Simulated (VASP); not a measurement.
# Timings for ZrSb3: PBE and r²SCAN

The system is a crystal of composition ZrSb3. A relaxation of cell and atoms at the r²SCAN level (4 atoms, 10×10×10 k mesh) took 13 min in VASP, with 1 MPI rank on an AMD EPYC (Zen 5).

Starting cell: 4 atoms, space group Pm-3m, edges of 4.604 Å, angles of 90°, 24.40 Å³ per atom. Relaxations of cell and atoms, run with VASP 6.6.1. Settings: plane waves to 600 eV with PAW (Sb, Zr_sv); a 10×10×10 k mesh; no spin polarisation.

| Method | Relaxed volume (Å³/atom) | Gap (eV) | Wall time | Hardware |
| --- | --- | --- | --- | --- |
| PBE | 25.39 | none | 1.7 min | 1 MPI rank, Intel Xeon 6975P-C (Granite Rapids) |
| r²SCAN | 25.13 | none | 13 min | 1 MPI rank, AMD EPYC (Zen 5) |

No cost ratio is given, since the runs differ in hardware. The cell relaxes to 25.13 Å³ per atom with r²SCAN, against 25.39 with PBE. The time of r²SCAN includes a first step with PBE, which took 64 s.

Each step of the r²SCAN run was launched with `mpirun -np 1 vasp_std > vasp.out`.

Each time is the wall time of a single run on a host shared with other jobs, which makes it rough. Results belong to these settings; their convergence is not shown here.
